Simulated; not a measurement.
GeAsH2: results and run times by method

GeAsH2 has 4 atoms, and is taken here with a charge of +1 and with spin multiplicity 3, which need not be its ground state. A run at the CCSDTQ/cc-pVDZ level (64 basis functions) finished in 38 s, on one NVIDIA H100 GPU and 2 threads of an AMD EPYC 7R13 (Zen 3). Every run below took under a minute.

Neighbour distances: Ge–As 2.51 Å, As–H 1.53 Å, Ge–H 1.56 Å. Single points, run with an electronic-structure code.

Method    Basis                    Energy (hartree)  Correlation energy (hartree)  Wall time  Hardware                                            Notes
PBE       cc-pVTZ (114 functions)  −4313.15662       –                             3.2 s      1 × NVIDIA H100 + 2 threads, AMD EPYC 7R13 (Zen 3)  unrestricted
r²SCAN    cc-pVTZ (114 functions)  −4313.78497       –                             7.5 s      1 × NVIDIA H100 + 2 threads, AMD EPYC 7R13 (Zen 3)  unrestricted; also forces
HF        cc-pVTZ (114 functions)  −4310.51174       –                             12 s       1 thread, AMD EPYC 7R13 (Zen 3)                     unrestricted
B3LYP     cc-pVTZ (114 functions)  −4313.90028       –                             9.0 s      1 × NVIDIA H100 + 2 threads, AMD EPYC 7R13 (Zen 3)  unrestricted
BHLYP     cc-pVTZ (114 functions)  −4313.77599       –                             9.0 s      1 × NVIDIA H100 + 2 threads, AMD EPYC 7R13 (Zen 3)  unrestricted
ωB97M-V   cc-pVTZ (114 functions)  −4313.56014       –                             9.0 s      1 × NVIDIA H100 + 2 threads, AMD EPYC 7R13 (Zen 3)  unrestricted; also forces
B2PLYP    cc-pVTZ (114 functions)  −4312.98110       –                             13 s       1 × NVIDIA H100 + 2 threads, AMD EPYC 7R13 (Zen 3)  28 frozen orbitals; unrestricted
RPA@PBE   cc-pVTZ (114 functions)  −4310.84980       −0.38881                      9.5 s      1 × NVIDIA H100 + 2 threads, AMD EPYC 7R13 (Zen 3)  28 frozen orbitals; unrestricted
CCSD(T)   cc-pVTZ (114 functions)  −4310.73539       −0.22365                      12 s       1 × NVIDIA H100 + 2 threads, AMD EPYC 7R13 (Zen 3)  28 frozen orbitals; unrestricted; also forces
CCSDT(Q)  cc-pVTZ (114 functions)  −4310.73777       −0.22603                      21 s       1 × NVIDIA H100 + 2 threads, AMD EPYC 7R13 (Zen 3)  28 frozen orbitals; unrestricted
CCSDTQ    cc-pVDZ (64 functions)   −4310.55304       −0.19599                      38 s       1 × NVIDIA H100 + 2 threads, AMD EPYC 7R13 (Zen 3)  28 frozen orbitals; restricted open-shell

No ratio to PBE/cc-pVTZ is drawn for the higher levels, because of different settings or searches for a lower state. CCSDT(Q)/cc-pVTZ lies 2.38 millihartree below CCSD(T)/cc-pVTZ.

Another geometry was used too. Neighbour distances: Ge–As 2.47 Å, As–H 1.53 Å, Ge–H 1.60 Å. Single points, computed with an electronic-structure code. Settings: cc-pVDZ (64 functions). Each one ran with 1 thread of an Arm Neoverse V1.

Method           Energy (hartree)  Correlation energy (hartree)  Wall time  Notes
PBE              −4313.00896       –                             9.5 s      unrestricted
MP2              −4310.53542       −0.18940                      15 s       18 frozen orbitals; restricted open-shell; also forces
SC-NEVPT2(2,10)  −4310.49522       –                             45 s       frozen core; restricted open-shell; also forces

No ratio to PBE is drawn for MP2 or SC-NEVPT2(2,10), since the runs differ in settings.

The CCSDTQ/cc-pVDZ run was launched with:
    dft run in.yaml --threads 2 --pin off --events-out ev --progress --plain --max-ram 24576MiB --backend cuda --devices 0, --max-vram 18GiB

Each time is the wall time of a single run on a shared host, where other jobs can slow it. Other jobs may have used the GPU too. The program was a development build of December 2026, and later builds may differ in speed. Unless noted, its times include a search for a lower state from other starts. Results belong to these settings; their convergence is not shown here.
